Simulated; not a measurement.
# Timings for GeSiNH6Cl: r²SCAN and B3LYP

GeSiNH6Cl (SMILES Cl[SiH2][NH][GeH3]) has 10 atoms, and is taken here as neutral and with spin multiplicity 3, which need not be its ground state. A run at the B3LYP/6-31G* level (94 basis functions) took 3.2 s, on 4 threads of an Arm Neoverse V1.

Neighbour distances include: Ge–N 1.85 Å, Si–Cl 2.07 Å, Si–N 1.70 Å, Ge–H 1.53 to 1.54 Å. Single point, run with an electronic-structure code. Settings: 6-31G* (94 functions); unrestricted. B3LYP took 3.2 s on 4 threads of an Arm Neoverse V1. Result: energy −2884.67170 hartree.

Another geometry was used too. Neighbour distances include: Ge–N 1.82 Å, Si–Cl 2.01 Å, Si–N 1.73 Å, Ge–H 1.49 to 1.50 Å. Single point, computed with an electronic-structure code. Settings: def2-SVP (112 functions); unrestricted; no search from other starts. r²SCAN-D4 took 2.2 s on 2 threads of an Intel Xeon 6975P-C (Granite Rapids). Result: energy −2884.28349 hartree.

The B3LYP/6-31G* run was launched with `dft run in.yaml --threads 4 --pin off --events-out ev --progress --plain --max-ram 10444MiB`.

Times are wall-clock times, each measured once on a host shared with other jobs, which makes it rough. The program was a development build of December 2026, and later builds may differ in speed. Unless noted, its times include a search for a lower state from other starts. Results belong to these settings; their convergence is not shown here.
